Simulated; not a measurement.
# The cost of calculations on ZnAl2Se2S2

The system is a crystal of composition ZnAl2Se2S2. A run at the HSE06 level (7 atoms, 4×4×4 k mesh) finished in 3.2 min, on 4 threads of an Arm Neoverse V2. Every run below took under five minutes.

Cell: 7 atoms, space group C2, edges of 6.530, 6.530 and 5.439 Å, angles of 114°, 114° and 108.6°, 22.52 Å³ per atom. Single points with forces, stress and bands on a path, computed with an electronic-structure code. Settings: no spin polarisation. Hardware for each run: 4 threads of an Arm Neoverse V2.

| Method | Basis | k mesh | Gap (eV) | Pressure (GPa) | Largest force (eV/Å) | Wall time | Notes |
| --- | --- | --- | --- | --- | --- | --- | --- |
| PBE | PAW, 420 eV | 6×6×6 | 2.46 | 1.9 | 0.205 | 15 s |  |
| r²SCAN | PAW, 500 eV | 6×6×6 | 3.01 | 0.0 | 0.005 | 25 s | also fields on a grid |
| HSE06 | PAW, 420 eV | 4×4×4 | 3.50 | 0.4 | 0.099 | 3.2 min |  |
| PBE0 | PAW, 420 eV | 4×4×4 | 4.18 | 0.3 | 0.093 | 3.0 min |  |

No ratio to PBE is drawn for r²SCAN, HSE06 or PBE0, since the runs differ in settings.

Starting cell: 7 atoms, space group C2, edges of 6.579, 6.579 and 5.487 Å, angles of 114°, 114° and 108.5°, 23.11 Å³ per atom. Relaxation of cell and atoms, computed with an electronic-structure code. Settings: plane waves to 500 eV with PAW; a 6×6×6 k mesh; no spin polarisation. r²SCAN took 81 s on 4 threads of an Arm Neoverse V2. Result: relaxed volume 22.52 Å³/atom, gap 3.01 eV.

The HSE06 run was launched with `dft run input.yaml --threads 4 --pin off --max-ram 5529MiB --backend cpu --events-out ev --progress --plain --runs-dir out`.

Each time is the wall time of a single run on a host shared with other jobs, which makes it rough. The program was a development build of December 2026, and later builds may differ in speed. Gaps are read on the k mesh, which can miss the band edges. Results belong to these settings; their convergence is not shown here.
